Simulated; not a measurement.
# Si16C14 at 3 levels of theory: results, times and hardware

The system is a supercell of composition Si16C14 with a charge of −1 per cell. A run at the HSE06 level (30 atoms, 1×1×1 shifted k mesh) needed 30 s, on 8 threads of an Arm Neoverse V1, building on an earlier run.

Cell: 30 atoms, edges of 6.188, 6.188 and 10.129 Å, angles of 90°, 90° and 120°, 11.20 Å³ per atom. Single points with forces, computed with an electronic-structure code. Settings: a 1×1×1 shifted k mesh; spin-polarised; total moment held. Hardware for each run: 8 threads of an Arm Neoverse V1.

| Method | Basis | Gap (eV) | Largest force (eV/Å) | Net moment (μB) | Wall time | Notes |
| --- | --- | --- | --- | --- | --- | --- |
| PBE | PAW (an earlier set), 550 eV | 0.45 | 0.022 | 1.00 | 4.7 s |  |
| r²SCAN | PAW (an earlier set), 500 eV | 0.73 | 0.295 | 1.00 | 7.1 s |  |
| HSE06 | PAW (an earlier set), 420 eV | – | 0.289 | – | 30 s | started from an earlier run; also populations, field gradients and analysis of states |

No ratio to PBE is drawn for r²SCAN or HSE06, since the runs differ in settings. At one k point in this cell, the results of HSE06 may be off.

The HSE06 run was launched with `dft run input.yaml --threads 8 --pin off --max-ram 19783MiB --backend cpu --events-out ev --progress --plain --runs-dir out`.

Each time is the wall time of a single run on a shared host, where other jobs can slow it. The times of the program are those of a development build of December 2026. With spin, its times can include a search for a lower state. Gaps lie between the cell's highest filled and lowest empty level on the k mesh. The 1×1×1 mesh is coarse, and a denser one would cost more. The results hold for the settings shown, and need not be converged.
